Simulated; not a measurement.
# How long does r²SCAN take for Gd4N3?

The system is a crystal of composition Gd4N3. A run at the r²SCAN level (7 atoms, 6×6×6 k mesh) finished in 46 s, on 1 thread of an Intel Xeon 6975P-C (Granite Rapids). Every run below took under a minute.

Cell: 7 atoms, space group Pm-3m, edges of 4.980 Å, angles of 90°, 17.64 Å³ per atom. Single points with forces, stress and populations, run with an electronic-structure code. Settings: spin-polarised. Each run used 1 thread of an Intel Xeon 6975P-C (Granite Rapids).
- PBE (plane waves to 420 eV with PAW; 4×4×4 mesh): 13 s; no gap, pressure 0.1 GPa, net moment 28.58 μB
- r²SCAN (plane waves to 500 eV with PAW; 6×6×6 mesh): 46 s; no gap, pressure −0.4 GPa, net moment 28.97 μB

No cost ratio is given, since the runs differ in settings.

The r²SCAN run was launched with `dft run input.yaml --threads 1 --pin off --max-ram 2560MiB --backend cpu --events-out ev --progress --plain --runs-dir out`.

Times are wall-clock times, each measured once on a shared host, where other jobs can slow it. The times of the program are those of a development build of December 2026. With spin, its times can include a search for a lower state. Some runs may not have reached the lowest state. The results hold for the settings shown, and need not be converged.
